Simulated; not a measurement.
# How long does HSE06 take for Sn32O63?

The system is a supercell of composition Sn32O63. A run at the HSE06 level (95 atoms, 1×1×1 k mesh) took 12 s, on one NVIDIA H100 GPU and 4 threads of an AMD EPYC 7R13 (Zen 3), building on an earlier run. Every run below took under a minute.

Cell: 95 atoms, edges of 11.626, 11.626 and 13.654 Å, angles of 54°, 54° and 71.9°, 12.71 Å³ per atom. Single points with forces, computed with an electronic-structure code. Settings: a 1×1×1 k mesh; no spin polarisation. Each run used one NVIDIA H100 GPU and 4 threads of an AMD EPYC 7R13 (Zen 3).

| Method | Basis | Gap (eV) | Largest force (eV/Å) | Wall time | Notes |
| --- | --- | --- | --- | --- | --- |
| PBE | PAW (an earlier set), 420 eV | 2.01 | 0.013 | 2.2 s | started from an earlier run |
| r²SCAN | PAW (an earlier set), 500 eV | 1.92 | 0.124 | 2.9 s |  |
| HSE06 | PAW (an earlier set), 420 eV | 2.13 | 0.210 | 12 s | started from an earlier run; also populations and analysis of states |

No ratio to PBE is drawn for r²SCAN or HSE06, since the runs differ in settings. From PBE to HSE06 the gap goes from 2.01 to 2.13 eV. At one k point in this cell, the results of HSE06 may be off.

Times are wall-clock times, each measured once on a host shared with other jobs, which makes it rough. Other jobs may have used the GPU too. The times of the program are those of a development build of December 2026. Gaps lie between the cell's highest filled and lowest empty level on the k mesh. The results hold for the settings shown, and need not be converged.
